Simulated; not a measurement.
CaSi17N24: results and run times by method

The system is a supercell of composition CaSi17N24 with a charge of −2 per cell. A run at the HSE06 level (42 atoms, 1×1×1 shifted k mesh) took 32 s, on 8 threads of an Arm Neoverse V1, building on an earlier run. Every run below took under a minute.

Cell: 42 atoms, edges of 7.663, 7.663 and 8.778 Å, angles of 90°, 90° and 120°, 10.63 Å³ per atom. Single points with forces, run with an electronic-structure code. Settings: a 1×1×1 shifted k mesh; no spin polarisation. Each one ran with 8 threads of an Arm Neoverse V1.

Method  Basis                         Gap (eV)  Largest force (eV/Å)  Wall time  Notes
PBE     PAW (an earlier set), 420 eV  4.72      0.030                 2.3 s      started from an earlier run
r²SCAN  PAW (an earlier set), 500 eV  5.32      0.335                 6.0 s
HSE06   PAW (an earlier set), 420 eV  6.18      0.324                 32 s       started from an earlier run; also populations and analysis of states

No ratio to PBE is drawn for r²SCAN or HSE06, since the runs differ in settings. The gap is 1.46 eV wider with HSE06 than with PBE.

The HSE06 run was launched with:
    dft run input.yaml --threads 8 --pin off --max-ram 18841MiB --backend cpu --events-out ev --progress --plain --runs-dir out

Each time is the wall time of a single run on a host shared with other jobs, which makes it rough. The times of the program are those of a development build of December 2026. Gaps lie between the cell's highest filled and lowest empty level on the k mesh. The 1×1×1 mesh is coarse, and a denser one would cost more. The results hold for the settings shown, and need not be converged.
